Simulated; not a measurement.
The cost of calculations on C2H8OSi

C2H8OSi (SMILES OCC[SiH3]) has 12 atoms, and is taken here as neutral and with spin multiplicity 1. A run at the CCSD(T)/def2-TZVPP level (247 basis functions) finished in 87 s, on 4 threads of an Arm Neoverse V2. Every run below took under five minutes.

Neighbour distances include: Si–C 1.88 Å, C–O 1.42 Å, C–C 1.51 Å, Si–H 1.49 Å. Single points, computed with an electronic-structure code. Hardware for each run: 4 threads of an Arm Neoverse V2.

Method     Basis                       Energy (hartree)  Correlation energy (hartree)  HOMO–LUMO gap (eV)  Dipole (D)  Wall time  Notes
LDA        def2-TZVPP (247 functions)  −443.31873        –                             6.05                –           0.90 s
revPBE-D4  def2-TZVPP (247 functions)  −445.71504        –                             6.16                –           1.5 s
B97M-V     def2-TZVPP (247 functions)  −445.70596        –                             6.80                –           7.0 s
r²SCAN-D4  def2-TZVPP (247 functions)  −445.68747        –                             7.03                1.26        3.5 s      also forces
HSE06-D4   def2-TZVPP (247 functions)  −445.48920        –                             7.84                –           2.2 s
PBE0-D4    def2-TZVPP (247 functions)  −445.50512        –                             8.62                –           2.0 s
ωB97X-V    def2-TZVPP (247 functions)  −445.71074        –                             13.03               –           5.5 s
B2PLYP     def2-TZVPP (247 functions)  −445.55261        –                             –                   –           3.7 s      8 frozen orbitals
MP2        def2-QZVPP (481 functions)  −445.04431        −0.77448                      –                   –           20 s       8 frozen orbitals
RPA@PBE    def2-TZVPP (247 functions)  −445.43517        −1.22967                      –                   –           3.3 s      8 frozen orbitals
CCSD(T)    def2-TZVPP (247 functions)  −445.05135        −0.79818                      –                   –           87 s       8 frozen orbitals

On like hardware and at like settings, B2PLYP/def2-TZVPP took about 2.5 times as long as revPBE-D4/def2-TZVPP, RPA@PBE/def2-TZVPP about 2.2 times and CCSD(T)/def2-TZVPP about 58 times. No ratio to revPBE-D4/def2-TZVPP is drawn for r²SCAN-D4/def2-TZVPP or MP2/def2-QZVPP, since the runs differ in settings.

The CCSD(T)/def2-TZVPP run was launched with:
    dft run in.yaml --threads 4 --pin off --events-out ev --progress --plain --max-ram 10444MiB

Times are wall-clock times, each measured once on a shared host, where other jobs can slow it. The program was a development build of December 2026, and later builds may differ in speed. Unless noted, its times include a search for a lower state from other starts. The results hold for the settings shown, and need not be converged.
